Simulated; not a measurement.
C2NaOTe at 2 levels of theory: results, times and hardware

C2NaOTe has 5 atoms, and is taken here with a charge of −1 and with spin multiplicity 3, which need not be its ground state. A run at the r²SCAN-D4/def2-SVPD level (116 basis functions) took 6.3 s, on 2 threads of an Arm Neoverse V1. Every run below took under ten seconds.

Neighbour distances include: Na–Te 3.09 Å, Te–O 1.92 Å, C–Te 2.05 Å, Na–O 2.05 Å. Single points, run with an electronic-structure code. Settings: unrestricted. Hardware for each run: 2 threads of an Arm Neoverse V1.

Method     Basis                      Energy (hartree)  Wall time  Notes
r²SCAN-D4  def2-SVPD (116 functions)  −581.47621        6.3 s      no search from other starts; core potential
HF         STO-3G (51 functions)      −6855.23152       3.0 s

No ratio is drawn from the two times, since the runs differ in settings. ⟨S²⟩ of the unrestricted determinant reaches 2.17, against 2.00 for a pure spin state.

The r²SCAN-D4/def2-SVPD run was launched with:
    dft run input.yaml --threads 2 --pin off --max-ram 4350MiB --events-out events.jsonl --progress --plain --runs-dir runs

Each time is the wall time of a single run on a shared host, where other jobs can slow it. The times of the program are those of a development build of December 2026. Unless noted, its times include a search for a lower state from other starts. Results belong to these settings; their convergence is not shown here.
